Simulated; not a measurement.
# C2H9FSi2 at 12 levels of theory: results, times and hardware

C2H9FSi2 (SMILES C[SiH](F)C[SiH3]) has 14 atoms, and is taken here as neutral and with spin multiplicity 1. A run at the CCSD(T)/def2-TZVPP level (303 basis functions) finished in 12 min, on 4 threads of an Arm Neoverse V2.

Neighbour distances: Si–F 1.61 Å, Si–C 1.86 to 1.88 Å, Si–H 1.48 to 1.49 Å, C–H 1.09 to 1.10 Å. Single points, run with an electronic-structure code. Hardware for each run: 4 threads of an Arm Neoverse V2.

| Method | Basis | Energy (hartree) | Correlation energy (hartree) | HOMO–LUMO gap (eV) | Dipole (D) | Wall time | Notes |
| --- | --- | --- | --- | --- | --- | --- | --- |
| LDA | def2-TZVPP (303 functions) | −756.88341 | – | 7.00 | – | 1.6 s |  |
| BLYP-D4 | def2-TZVPP (303 functions) | −760.58795 | – | 7.08 | – | 2.6 s |  |
| B97M-V | def2-TZVPP (303 functions) | −760.46097 | – | 7.66 | – | 12 s |  |
| r²SCAN-D4 | def2-TZVPP (303 functions) | −760.49761 | – | 7.88 | 2.26 | 6.0 s | also forces |
| HF | pcseg-2 (284 functions) | −758.46001 | – | – | 2.35 | 3.4 s | also forces |
| BHLYP-D4 | def2-TZVPP (303 functions) | −760.56963 | – | 11.10 | – | 4.1 s |  |
| HSE06-D4 | def2-TZVPP (303 functions) | −760.18141 | – | 8.43 | – | 4.4 s |  |
| PBE0-D4 | def2-TZVPP (303 functions) | −760.20502 | – | 9.20 | – | 4.1 s |  |
| PBE-QIDH | def2-TZVPP (303 functions) | −760.00932 | – | – | – | 7.5 s | 13 frozen orbitals |
| MP2 | def2-QZVPP (581 functions) | −759.42242 | −0.92182 | – | – | 26 s | 13 frozen orbitals |
| RPA@PBE | def2-TZVPP (303 functions) | −759.87671 | −1.46741 | – | – | 6.5 s | 13 frozen orbitals |
| CCSD(T) | def2-TZVPP (303 functions) | −759.42029 | −0.94669 | – | – | 12 min | 13 frozen orbitals |

On like hardware and at like settings, PBE-QIDH/def2-TZVPP took about 4.7 times as long as LDA/def2-TZVPP, RPA@PBE/def2-TZVPP about 4.1 times and CCSD(T)/def2-TZVPP about 430 times. No ratio to LDA/def2-TZVPP is drawn for r²SCAN-D4/def2-TZVPP or MP2/def2-QZVPP, since the runs differ in settings.

The CCSD(T)/def2-TZVPP run was launched with `dft run in.yaml --threads 4 --pin off --events-out ev --progress --plain --max-ram 10444MiB`.

Times are wall-clock times, each measured once on a shared host, where other jobs can slow it. The program was a development build of December 2026, and later builds may differ in speed. Unless noted, its times include a search for a lower state from other starts. The results hold for the settings shown, and need not be converged.
